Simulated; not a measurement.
# Timings for LiBH4: PBE and r²SCAN

The system is a periodic cell of composition LiBH4. A run at the r²SCAN level (12 atoms, 6×6×4 k mesh) finished in 34 s, on 4 threads of an Intel Xeon 6975P-C (Granite Rapids).

Cell: 12 atoms, edges of 4.211, 4.788 and 6.973 Å, angles of 77.7°, 89.8° and 64.4°, 10.27 Å³ per atom. Single points with forces and stress, run with an electronic-structure code. Settings: no spin polarisation. Each one ran with 4 threads of an Intel Xeon 6975P-C (Granite Rapids).
- PBE (plane waves to 420 eV with PAW; 4×4×4 mesh): 2.1 s; gap 6.18 eV, pressure 0.0 GPa, largest force 0.007 eV/Å
- r²SCAN (plane waves to 500 eV with PAW; 6×6×4 mesh; also bands on a path, DOS and populations): 34 s; gap 6.65 eV, pressure −0.8 GPa, largest force 0.124 eV/Å

No ratio is drawn from the two times, since the runs differ in settings.

The r²SCAN run was launched with `dft run input.yaml --threads 4 --pin off --max-ram 8192MiB --backend cpu --events-out ev --progress --plain --runs-dir out`.

Each time is the wall time of a single run on a shared host, where other jobs can slow it. The times of the program are those of a development build of December 2026. Gaps are read on the k mesh, which can miss the band edges. The results hold for the settings shown, and need not be converged.
